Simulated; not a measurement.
# What r²SCAN and MP2 cost for AlSiNHF2

AlSiNHF2 (SMILES [F][Al-]1([F])[NH+]=[Si]1) has 6 atoms, and is taken here as neutral and with spin multiplicity 2. A run at the MP2/def2-TZVPP level (191 basis functions) finished in 10 s, on 2 threads of an Arm Neoverse V1.

Neighbour distances include: Al–Si 2.64 Å, Al–F 1.66 Å, Si–N 1.71 Å, Al–N 1.83 Å. Single points, computed with an electronic-structure code. Settings: unrestricted. Hardware for each run: 2 threads of an Arm Neoverse V1.

| Method | Basis | Energy (hartree) | Correlation energy (hartree) | Dipole (D) | Wall time | Notes |
| --- | --- | --- | --- | --- | --- | --- |
| PBE0 | def2-TZVPD (212 functions) | −786.76206 | – | 3.67 | 11 s | also forces |
| MP2 | def2-TZVPP (191 functions) | −785.92339 | −0.86154 | – | 10 s | 13 frozen orbitals |
| CCSD(T) | def2-SVP (83 functions) | −785.24610 | −0.70156 | – | 10 s | 13 frozen orbitals |

No ratio to PBE0/def2-TZVPD is drawn for MP2/def2-TZVPP or CCSD(T)/def2-SVP, since the runs differ in settings.

Another geometry was used too. Neighbour distances include: Al–Si 2.43 Å, Al–F 1.66 Å, Si–N 1.70 Å, Al–N 1.89 Å. Single point, computed with an electronic-structure code. Settings: def2-SVP (83 functions); unrestricted; no search from other starts. r²SCAN-D4 took 3.0 s on 2 threads of an Arm Neoverse V1. Result: energy −786.57391 hartree.

The MP2/def2-TZVPP run was launched with `dft run input.yaml --threads 2 --pin off --max-ram 4350MiB --events-out events.jsonl --progress --plain --runs-dir runs`.

Times are wall-clock times, each measured once on a shared host, where other jobs can slow it. The program was a development build of December 2026, and later builds may differ in speed. Unless noted, its times include a search for a lower state from other starts. Results belong to these settings; their convergence is not shown here.
